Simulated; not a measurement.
# What PBEsol and HSE06 cost for B7Si7C7P7

The system is an interface cell of composition B7Si7C7P7. A run at the HSE06 level (28 atoms, 4×3×1 k mesh) needed 7.6 s, on one NVIDIA GB200 GPU and 8 threads of an Arm Neoverse V2.

Cell: 28 atoms, edges of 3.081, 4.357 and 22.181 Å, angles of 90°. Single point with forces, populations and analysis of states, run with an electronic-structure code. Settings: plane waves to 420 eV with PAW; a 4×3×1 k mesh; no spin polarisation. HSE06 took 7.6 s on one NVIDIA GB200 GPU and 8 threads of an Arm Neoverse V2. Result: gap 0.83 eV, largest force 0.184 eV/Å.

Another structure of this composition, at the start: 28 atoms, edges of 3.081, 4.357 and 22.273 Å, angles of 90°. Relaxation of the atoms and part of the cell, run with an electronic-structure code. Further output: populations. Settings: plane waves to 420 eV with PAW; a 6×4×1 k mesh; no spin polarisation. PBEsol took 4.7 s on one NVIDIA GB200 GPU and 8 threads of an Arm Neoverse V2. Result: gap 0.03 eV.

The HSE06 run was launched with `dft run in.yaml --threads 8 --pin off --max-ram 118750MiB --runs-dir r --events-out ev --progress --plain --backend cuda --devices 0, --max-vram 170GiB`.

Each time is the wall time of a single run on a host shared with other jobs, which makes it rough. Other jobs may have used the GPU too. The times of the program are those of a development build of December 2026. Gaps lie between the cell's highest filled and lowest empty level on the k mesh. The results hold for the settings shown, and need not be converged.
